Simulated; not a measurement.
How long does HSE06 take for SrPbF4?

The system is a periodic cell of composition SrPbF4. A run at the HSE06 level (96 atoms, 1×1×1 k mesh) needed 50 s, on one NVIDIA GB300 GPU and 8 threads of an Arm Neoverse V2.

Cell: 96 atoms, space group P1, edges of 11.659 Å, angles of 90°, 16.51 Å³ per atom. Single point with forces, populations and analysis of states, computed with an electronic-structure code. Settings: plane waves to 420 eV with PAW; a 1×1×1 k mesh; no spin polarisation. HSE06 took 50 s on one NVIDIA GB300 GPU and 8 threads of an Arm Neoverse V2. Result: gap 6.35 eV, largest force 0.013 eV/Å.

Starting cell: 96 atoms, space group P1, edges of 11.658 Å, angles of 90°, 16.50 Å³ per atom. Relaxation of the atoms and part of the cell, computed with an electronic-structure code. Further output: populations. Settings: plane waves to 420 eV with PAW; a 1×1×1 shifted k mesh; no spin polarisation; symmetry off. PBEsol took 10 s on one NVIDIA GB300 GPU and 8 threads of an Arm Neoverse V2. Result: relaxed volume 16.51 Å³/atom, gap 4.95 eV.

The HSE06 run was launched with:
    dft run in.yaml --threads 8 --pin off --max-ram 118750MiB --runs-dir r --events-out ev --progress --plain --backend cuda --devices 0,

Times are wall-clock times, each measured once on a shared host, where other jobs can slow it. Other jobs may have used the GPU too. The times of the program are those of a development build of December 2026. Gaps are read on the k mesh, which can miss the band edges. The results hold for the settings shown, and need not be converged.
